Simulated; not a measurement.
# BSiNH5 at 6 levels of theory: results, times and hardware

BSiNH5 has 8 atoms, and is taken here as neutral and with spin multiplicity 2. A run at the CCSD(T)/def2-TZVPP level (174 basis functions) finished in 27 s, on 2 threads of an AMD EPYC 9R45 (Zen 5). Every run below took under a minute.

Neighbour distances: B–N 1.23 Å, Si–H 1.49 Å, N–H 0.99 Å, B–H 1.17 Å. No bond of normal length joins BNH2 and SiH3, which come within 3.12 Å. Single points, run with an electronic-structure code. Settings: def2-TZVPP (174 functions); unrestricted. Each run used 2 threads of an AMD EPYC 9R45 (Zen 5).
- PBE-D4: 1.1 s; energy −371.80528 hartree
- r²SCAN-D4: 1.7 s; energy −371.99212 hartree
- B3LYP-D4: 1.6 s; energy −372.11316 hartree
- PBE0-D4: 1.4 s; energy −371.84222 hartree
- ωB97M-V: 3.4 s; energy −372.00047 hartree
- CCSD(T) (7 frozen orbitals): 27 s; energy −371.44333 hartree, correlation energy −0.47790 hartree

No ratio to PBE-D4 is drawn for the higher levels, because of different settings or searches for a lower state.

The CCSD(T) run was launched with `dft run in.yaml --threads 2 --pin off --events-out ev --progress --plain --max-ram 4352MiB`.

Times are wall-clock times, each measured once on a shared host, where other jobs can slow it. The program was a development build of December 2026, and later builds may differ in speed. Unless noted, its times include a search for a lower state from other starts. The results hold for the settings shown, and need not be converged.
